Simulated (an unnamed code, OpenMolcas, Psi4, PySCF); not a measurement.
CsNa: results and run times by method

CsNa has 2 atoms, and is taken here with a charge of +1 and with spin multiplicity 2. A run at the CCSD(T)/def2-TZVPPD level (74 basis functions) finished in 11 s in the unnamed code, on 1 thread of an Arm Neoverse V1.

Neighbour distances: Cs–Na 3.90 Å. Single points, computed with the unnamed code. Settings: def2-TZVPPD (74 functions); unrestricted; core potential. Hardware for each run: 1 thread of an Arm Neoverse V1.

Method    Energy (hartree)  Correlation energy (hartree)  Wall time  Notes
PBE       −182.17410        –                             9.0 s
revPBE    −182.27720        –                             9.0 s
r²SCAN    −182.26525        –                             22 s
HF        −181.58452        –                             1.1 s
B3LYP     −182.30414        –                             13 s
HSE06     −182.17733        –                             14 s
ωB97M-V   −182.19447        –                             2.6 min
PBE-QIDH  −182.10094        –                             17 s       1 frozen orbital
MP2       −181.88295        −0.29843                      1.1 s      1 frozen orbital
RPA@PBE   −182.05496        −0.47705                      12 s       1 frozen orbital
CCSD(T)   −181.90770        −0.32318                      11 s       1 frozen orbital

No ratio to PBE is drawn for the higher levels, because of different settings or searches for a lower state. MP2 gives 92 % of the correlation energy of CCSD(T).

The geometry is the same as above. Single points, computed with Psi4 1.11. Settings: def2-TZVPPD (74 functions); unrestricted; core potential. Each run used 1 thread of an Intel Xeon at 2.5 GHz (Skylake/Cascade Lake).

Method   Energy (hartree)  Correlation energy (hartree)  Notes
SVWN5    −181.36776        –                             also forces
r²SCAN   −182.26526        –                             also forces
HF       −181.58452        –                             also forces
HSE06    −182.19548        –                             also forces
B2PLYP   −182.14718        –                             1 frozen orbital; density fitting for correlation
MP2      −181.88295        −0.29843                      1 frozen orbital
MP3      −181.90046        −0.31594                      1 frozen orbital
CCSD(T)  −181.90770        −0.32318                      1 frozen orbital

MP2 gives 92 % of the correlation energy of CCSD(T).

The geometry is the same as above. Single points, computed with PySCF 2.14.0. Settings: def2-TZVPPD (74 functions); unrestricted; core potential. Hardware for each run: 1 thread of an Arm Neoverse V2.

Method   Energy (hartree)  Correlation energy (hartree)  Notes
PBE      −182.17410        –
r²SCAN   −182.26525        –
B3LYP    −182.30414        –
B2PLYP   −182.14717        –                             1 frozen orbital
CCSD(T)  −181.90770        −0.32318                      1 frozen orbital

The geometry is the same as above. Single points, run with OpenMolcas 26.06. Settings: def2-TZVPPD (74 functions); core potential. Hardware for each run: 1 thread of an Arm Neoverse V2.

Method   Energy (hartree)  Notes
PBE      −182.17410        unrestricted
r²SCAN   −182.26521        unrestricted
HF       −181.58452        unrestricted
PBE0     −182.18388        unrestricted
CCSD(T)  −181.90769        1 frozen orbital; restricted open-shell

The CCSD(T) (unnamed code) run was launched with:
    dft run input.yaml --threads 1 --pin off --max-ram 3480MiB --events-out events.jsonl --progress --plain --runs-dir runs

Times are wall-clock times, each measured once on a host shared with other jobs, which makes it rough. The times of the unnamed code are those of a development build of December 2026. Unless noted, its times include a search for a lower state from other starts. The results hold for the settings shown, and need not be converged.
